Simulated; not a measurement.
What r²SCAN and CCSD(T) cost for CH5NOSn

CH5NOSn (SMILES NC=[O+][SnH2-]) has 9 atoms, and is taken here as neutral and with spin multiplicity 1. A run at the CCSD(T)/def2-SVP level (93 basis functions) needed 14 s, on 2 threads of an Arm Neoverse N1.

Neighbour distances include: Sn–O 2.36 Å, C–O 1.24 Å, C–N 1.33 Å, Sn–H 1.80 to 1.83 Å. Single points, computed with an electronic-structure code. Settings: core potential. Each run used 2 threads of an Arm Neoverse N1.

Method   Basis                       Energy (hartree)  Correlation energy (hartree)  HOMO–LUMO gap (eV)  Dipole (D)  Wall time  Notes
PBE0     def2-TZVPD (215 functions)  −385.26983        –                             5.06                4.75        11 s       also forces
MP2      def2-TZVPP (213 functions)  −384.43881        −0.93161                      –                   –           8.1 s      7 frozen orbitals
CCSD(T)  def2-SVP (93 functions)     −383.95070        −0.65174                      –                   –           14 s       7 frozen orbitals

No ratio to PBE0/def2-TZVPD is drawn for MP2/def2-TZVPP or CCSD(T)/def2-SVP, since the runs differ in settings.

Another geometry was used too. Neighbour distances include: Sn–O 2.44 Å, C–O 1.22 Å, C–N 1.31 Å, Sn–H 1.86 to 1.87 Å. Single point, run with an electronic-structure code. Settings: def2-SVP (93 functions); no search from other starts; core potential. r²SCAN-D4 took 2.8 s on 2 threads of an Arm Neoverse N1. Result: energy −385.23715 hartree.

The CCSD(T)/def2-SVP run was launched with:
    dft run input.yaml --threads 2 --pin off --max-ram 4350MiB --events-out events.jsonl --progress --plain --runs-dir runs

Each time is the wall time of a single run on a shared host, where other jobs can slow it. The program was a development build of December 2026, and later builds may differ in speed. Unless noted, its times include a search for a lower state from other starts. Results belong to these settings; their convergence is not shown here.
